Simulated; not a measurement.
# Timings for CuGa63As64: PBEsol and HSE06

The system is a supercell of composition CuGa63As64 with a charge of −1 per cell. A run at the HSE06 level (128 atoms, 1×1×1 shifted k mesh) needed 15 min, on one NVIDIA GB300 GPU and 8 threads of an Arm Neoverse V2.

Cell: 128 atoms, edges of 16.009 Å, angles of 60°, 22.67 Å³ per atom. Single point with forces, populations and analysis of states, computed with an electronic-structure code. Settings: plane waves to 420 eV with PAW; a 1×1×1 shifted k mesh; spin-polarised; symmetry off. HSE06 took 15 min on one NVIDIA GB300 GPU and 8 threads of an Arm Neoverse V2. Result: largest force 0.404 eV/Å.

At one k point in this cell, the results of HSE06 may be off.

Starting cell: 128 atoms, edges of 16.009 Å, angles of 60°, 22.67 Å³ per atom. Its atoms' positions may differ from those above. Relaxation of the atoms, computed with an electronic-structure code. Further output: populations. Settings: plane waves to 420 eV with PAW; a 1×1×1 shifted k mesh; spin-polarised; symmetry off. PBEsol took 42 s on one NVIDIA GB300 GPU and 8 threads of an Arm Neoverse V2. Result: gap 0.02 eV, net moment 0.97 μB.

The HSE06 run was launched with `dft run in.yaml --threads 8 --pin off --max-ram 118750MiB --runs-dir r --events-out ev --progress --plain --backend cuda --devices 0,`.

Each time is the wall time of a single run on a host shared with other jobs, which makes it rough. Other jobs may have used the GPU too. The times of the program are those of a development build of December 2026. With spin, its times can include a search for a lower state. Gaps lie between the cell's highest filled and lowest empty level on the k mesh. Results belong to these settings; their convergence is not shown here.
